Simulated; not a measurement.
Timings for KNaF: HF and PBE0

KNaF has 3 atoms, and is taken here with a charge of +1 and with spin multiplicity 1. A run at the PBE0-D4/def2-SVPD level (68 basis functions) finished in 2.4 s, on 1 thread of an Arm Neoverse V1. Every run below took under ten seconds.

Neighbour distances: Na–F 2.20 Å. No bond of normal length joins K and NaF, which come within 3.58 Å. Single point with forces, run with an electronic-structure code. Settings: def2-SVPD (68 functions). PBE0-D4 took 2.4 s on 1 thread of an Arm Neoverse V1. Result: energy −861.38690 hartree.

Another geometry was used too. Neighbour distances: Na–F 2.62 Å. No bond of normal length joins NaF and K, which come within 3.94 Å. Single point with forces, computed with an electronic-structure code. Settings: def2-TZVPD (111 functions). HF took 1.2 s on 1 thread of an Intel Xeon Platinum 8488C (Sapphire Rapids). Result: energy −860.38714 hartree.

The PBE0-D4/def2-SVPD run was launched with:
    dft run input.yaml --threads 1 --pin off --max-ram 2560MiB --backend cpu --events-out ev --progress --plain --runs-dir out

Times are wall-clock times, each measured once on a shared host, where other jobs can slow it. The times of the program are those of a development build of December 2026. Unless noted, its times include a search for a lower state from other starts. The results hold for the settings shown, and need not be converged.
